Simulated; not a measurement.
# In4Sn at 6 levels of theory: results, times and hardware

In4Sn has 5 atoms, and is taken here as neutral and with spin multiplicity 1. A run at the CCSD(T)/def2-SVP level (130 basis functions) finished in 44 s, on 4 threads of an Arm Neoverse V1, building on an earlier run. Every run below took under a minute.

Neighbour distances: In–Sn 2.86 Å. Single points, computed with an electronic-structure code. Settings: no search from other starts; core potential; started from an earlier run. Each one ran with 4 threads of an Arm Neoverse V1.

| Method | Basis | Energy (hartree) | Correlation energy (hartree) | HOMO–LUMO gap (eV) | Wall time | Notes |
| --- | --- | --- | --- | --- | --- | --- |
| PBE-D4 | def2-TZVP (250 functions) | −975.02287 | – | 1.37 | 5.0 s | also forces |
| r²SCAN-D4 | def2-TZVP (250 functions) | −975.34307 | – | 1.61 | 9.0 s |  |
| B3LYP-D4 | def2-TZVP (250 functions) | −975.35725 | – | 2.21 | 9.0 s |  |
| LC-ωPBE | def2-TZVP (250 functions) | −975.03777 | – | 5.97 | 6.5 s |  |
| PBE0-D4 | def2-TZVP (250 functions) | −975.00194 | – | 2.51 | 11 s |  |
| CCSD(T) | def2-SVP (130 functions) | −970.74419 | −0.45147 | – | 44 s | 20 frozen orbitals |

No ratio to PBE-D4/def2-TZVP is drawn for the higher levels, since the runs differ in settings.

The CCSD(T)/def2-SVP run was launched with `dft run in.yaml --threads 4 --pin off --events-out ev --progress --plain --max-ram 4787MiB`.

Each time is the wall time of a single run on a host shared with other jobs, which makes it rough. The program was a development build of December 2026, and later builds may differ in speed. The results hold for the settings shown, and need not be converged.
